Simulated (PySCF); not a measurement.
# Timings for BSi2H7SO2: PBE, PBE0 and more

BSi2H7SO2 (SMILES OB(O)[SiH2]S[SiH3]) has 13 atoms, and is taken here as neutral and with spin multiplicity 1. An NMR calculation at the PBE0/pcSseg-1 level (158 basis functions) needed 16 s in PySCF, on 1 thread of an Arm Neoverse V1. Every run below took under a minute.

Neighbour distances include: Si–S 2.14 to 2.18 Å, B–Si 1.97 Å, B–O 1.35 Å, Si–H 1.45 to 1.47 Å. NMR calculations, run with PySCF 2.14.0 (with in-house routines). Settings: density fitting. Hardware for each run: 1 thread of an Arm Neoverse V1.

| Method | Basis | Mean H shielding (ppm) | HOMO–LUMO gap (eV) | Wall time | Notes |
| --- | --- | --- | --- | --- | --- |
| PBE | ANO-RCC-VDZP (131 functions) | 26.31 | 4.67 | 22 s | continuum solvent, chloroform |
| CAM-B3LYP | cc-pVDZ (131 functions) | 27.20 | 9.21 | 16 s |  |
| PBE0 | pcSseg-1 (158 functions) | 26.83 | 6.72 | 16 s | also field gradients |

No ratio to PBE/ANO-RCC-VDZP is drawn for CAM-B3LYP/cc-pVDZ or PBE0/pcSseg-1, since the runs differ in settings.

Times are wall-clock times, each measured once on a host shared with other jobs, which makes it rough. Results belong to these settings; their convergence is not shown here.
